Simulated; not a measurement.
# How long does CCSD(T) take for CH4BMgN?

CH4BMgN has 8 atoms, and is taken here as neutral and with spin multiplicity 1. A run at the CCSD(T)/def2-TZVPP level (181 basis functions) finished in 37 s, on 2 threads of an Intel Xeon Platinum 8375C (Ice Lake). Every run below took under a minute.

Neighbour distances include: Mg–N 1.88 Å, B–N 1.26 Å, B–C 1.54 Å, Mg–H 1.70 Å. Single points, run with an electronic-structure code. Settings: def2-TZVPP (181 functions). Each one ran with 2 threads of an Intel Xeon Platinum 8375C (Ice Lake).

| Method | Energy (hartree) | Correlation energy (hartree) | HOMO–LUMO gap (eV) | Wall time | Notes |
| --- | --- | --- | --- | --- | --- |
| PBE-D4 | −319.99176 | – | – | 1.6 s |  |
| r²SCAN-D4 | −320.17990 | – | – | 2.5 s |  |
| B3LYP-D4 | −320.32226 | – | – | 2.1 s |  |
| PBE0-D4 | −320.02322 | – | 6.99 | 2.1 s |  |
| ωB97M-V | −320.21527 | – | – | 6.0 s |  |
| CCSD(T) | −319.75662 | −0.72503 | – | 37 s | 4 frozen orbitals |

On like hardware and at like settings, r²SCAN-D4 took about 1.6 times as long as PBE-D4, ωB97M-V about 3.9 times and CCSD(T) about 24 times.

The CCSD(T) run was launched with `dft run in.yaml --threads 2 --pin off --events-out ev --progress --plain --max-ram 4352MiB`.

Each time is the wall time of a single run on a shared host, where other jobs can slow it. The times of the program are those of a development build of December 2026. Unless noted, its times include a search for a lower state from other starts. Results belong to these settings; their convergence is not shown here.
